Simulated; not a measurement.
# Timings for Ga7N7: PBE and PBE0

Ga7N7 has 14 atoms, and is taken here with a charge of +1 and with spin multiplicity 2. A run at the PBE0-D4/def2-TZVP level (553 basis functions) finished in 13 s, on one NVIDIA H100 GPU and 2 threads of an AMD EPYC 7R13 (Zen 3), building on an earlier run. Every run below took under a minute.

Neighbour distances: Ga–Ga 2.78 to 2.90 Å, Ga–N 1.80 to 1.98 Å. Single points, computed with an electronic-structure code. Settings: def2-TZVP (553 functions); unrestricted; no search from other starts; density fitting; started from an earlier run. Each run used one NVIDIA H100 GPU and 2 threads of an AMD EPYC 7R13 (Zen 3).

| Method | Energy (hartree) | Wall time |
| --- | --- | --- |
| PBE-D4 | −13854.67023 | 12 s |
| PBE0-D4 | −13854.89900 | 13 s |

No ratio is drawn from the two times, because of a start from an earlier run. ⟨S²⟩ of the unrestricted determinant reaches 2.76, against 0.75 for a pure spin state.

The PBE0-D4 run was launched with `dft run in.yaml --threads 2 --pin off --events-out ev --progress --plain --max-ram 32768MiB --backend cuda --devices 0, --max-vram 18GiB`.

Times are wall-clock times, each measured once on a host shared with other jobs, which makes it rough. Other jobs may have used the GPU too. The program was a development build of December 2026, and later builds may differ in speed. The results hold for the settings shown, and need not be converged.
